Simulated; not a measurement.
# How long does CCSD(T) take for SiN2H?

SiN2H (SMILES N#[N+][SiH]) has 4 atoms, and is taken here with a charge of +1 and with spin multiplicity 1. A run at the CCSD(T)/def2-TZVPP level (118 basis functions) took 7.8 s, on 1 thread of an Arm Neoverse V2. Every run below took under ten seconds.

Neighbour distances: Si–N 2.17 Å, N–N 1.10 Å, Si–H 1.51 Å. Single points, computed with an electronic-structure code. Hardware for each run: 1 thread of an Arm Neoverse V2.

| Method | Basis | Energy (hartree) | Correlation energy (hartree) | HOMO–LUMO gap (eV) | Wall time | Notes |
| --- | --- | --- | --- | --- | --- | --- |
| PBE0 | def2-TZVPD (126 functions) | −399.04481 | – | 4.51 | 2.7 s | also forces |
| CCSD(T) | def2-TZVPP (118 functions) | −398.65596 | −0.49382 | – | 7.8 s | 7 frozen orbitals |

No ratio is drawn from the two times, since the runs differ in settings.

Another geometry was used too. Neighbour distances: Si–N 1.81 Å, N–N 1.11 Å, Si–H 1.47 Å. Single point, computed with an electronic-structure code. Settings: def2-SVP (51 functions); no search from other starts. r²SCAN-D4 took 0.94 s on 1 thread of an Arm Neoverse V2. Result: energy −398.96111 hartree, HOMO–LUMO gap 2.10 eV.

The CCSD(T)/def2-TZVPP run was launched with `dft run input.yaml --threads 1 --pin off --max-ram 2610MiB --events-out events.jsonl --progress --plain --runs-dir runs`.

Times are wall-clock times, each measured once on a shared host, where other jobs can slow it. The times of the program are those of a development build of December 2026. Unless noted, its times include a search for a lower state from other starts. The results hold for the settings shown, and need not be converged.
